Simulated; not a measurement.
# The cost of calculations on C3H5Zn

C3H5Zn has 9 atoms, and is taken here as neutral and with spin multiplicity 2. A run at the CCSD(T)/def2-SVP level (98 basis functions) finished in 74 s, on 2 threads of an Intel Xeon at 2.5 GHz (Skylake/Cascade Lake). Every run below took under five minutes.

Neighbour distances: Zn–C 2.00 Å, C–C 1.34 to 1.50 Å, C–H 1.10 Å. Single points, run with an electronic-structure code. Settings: unrestricted. Hardware for each run: 2 threads of an Intel Xeon at 2.5 GHz (Skylake/Cascade Lake).

| Method | Basis | Energy (hartree) | Correlation energy (hartree) | Dipole (D) | Wall time | Notes |
| --- | --- | --- | --- | --- | --- | --- |
| PBE0 | def2-TZVPD (207 functions) | −1896.29753 | – | 0.59 | 13 s | also forces |
| MP2 | def2-TZVPP (227 functions) | −1895.61224 | −1.31090 | – | 32 s | 8 frozen orbitals |
| CCSD(T) | def2-SVP (98 functions) | −1894.72523 | −0.80017 | – | 74 s | 8 frozen orbitals |

No ratio to PBE0/def2-TZVPD is drawn for MP2/def2-TZVPP or CCSD(T)/def2-SVP, since the runs differ in settings.

Another geometry was used too. Neighbour distances: Zn–C 2.16 Å, C–C 1.32 to 1.51 Å, C–H 1.09 Å. Single point, computed with an electronic-structure code. Settings: def2-SVP (98 functions); unrestricted; no search from other starts. r²SCAN-D4 took 6.0 s on 2 threads of an Intel Xeon at 2.5 GHz (Skylake/Cascade Lake). Result: energy −1896.20427 hartree.

The CCSD(T)/def2-SVP run was launched with `dft run input.yaml --threads 2 --pin off --max-ram 4350MiB --events-out events.jsonl --progress --plain --runs-dir runs`.

Times are wall-clock times, each measured once on a host shared with other jobs, which makes it rough. The program was a development build of December 2026, and later builds may differ in speed. Unless noted, its times include a search for a lower state from other starts. Results belong to these settings; their convergence is not shown here.
